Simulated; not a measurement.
# Timings for CH3ClFSi: r²SCAN, CCSD(T) and more

CH3ClFSi (SMILES F[SiH2][CH-]Cl) has 7 atoms, and is taken here with a charge of −1 and with spin multiplicity 1. A run at the CCSD(T)/def2-SVPD level (118 basis functions) finished in 8.1 s, on 2 threads of an Arm Neoverse V2.

Neighbour distances include: C–Cl 1.81 Å, Si–F 1.71 Å, Si–C 1.76 Å, Si–H 1.50 to 1.51 Å. Single points, run with an electronic-structure code. Each one ran with 2 threads of an Arm Neoverse V2.
- MP2 (def2-TZVPPD, 227 functions; 12 frozen orbitals): 3.3 s; energy −888.36256 hartree, correlation energy −0.75646 hartree
- CCSD(T) (def2-SVPD, 118 functions; 12 frozen orbitals): 8.1 s; energy −887.84934 hartree, correlation energy −0.66313 hartree

No cost ratio is given, since the runs differ in settings.

Another geometry was used too. Neighbour distances include: C–Cl 1.83 Å, Si–F 1.69 Å, Si–C 1.81 Å, Si–H 1.47 to 1.48 Å. Single point, run with an electronic-structure code. Settings: def2-SVPD (118 functions); no search from other starts. r²SCAN-D4 took 1.6 s on 2 threads of an Arm Neoverse V2. Result: energy −889.05437 hartree.

The CCSD(T)/def2-SVPD run was launched with `dft run input.yaml --threads 2 --pin off --max-ram 4350MiB --events-out events.jsonl --progress --plain --runs-dir runs`.

Times are wall-clock times, each measured once on a shared host, where other jobs can slow it. The program was a development build of December 2026, and later builds may differ in speed. Unless noted, its times include a search for a lower state from other starts. Results belong to these settings; their convergence is not shown here.
